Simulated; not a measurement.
# In2Ge2O3 at 2 levels of theory: results, times and hardware

The system is a crystal of composition In2Ge2O3. A run at the r²SCAN level (7 atoms, 12×12×6 k mesh) finished in 71 s, on 1 thread of an AMD EPYC 9R45 (Zen 5).

Cell: 7 atoms, space group C2/m, edges of 6.626, 6.626 and 6.393 Å, angles of 110.9°, 110.9° and 28.3°, 17.70 Å³ per atom. Single points with forces and stress, computed with an electronic-structure code. Settings: a 12×12×6 k mesh; no spin polarisation. Hardware for each run: 1 thread of an AMD EPYC 9R45 (Zen 5).
- PBE (plane waves to 420 eV with PAW; also bands on a path, DOS, Bader charges, populations and fields on a grid): 2.7 min; gap 0.12 eV, pressure 0.0 GPa, largest force 0.002 eV/Å
- r²SCAN (plane waves to 500 eV with PAW): 71 s; gap 0.27 eV, pressure −3.6 GPa, largest force 0.543 eV/Å

No ratio is drawn from the two times, since the runs differ in settings.

The r²SCAN run was launched with `dft run input.yaml --threads 1 --pin off --max-ram 2560MiB --backend cpu --events-out ev --progress --plain --runs-dir out`.

Each time is the wall time of a single run on a host shared with other jobs, which makes it rough. The program was a development build of December 2026, and later builds may differ in speed. Gaps are read on the k mesh, which can miss the band edges. The results hold for the settings shown, and need not be converged.
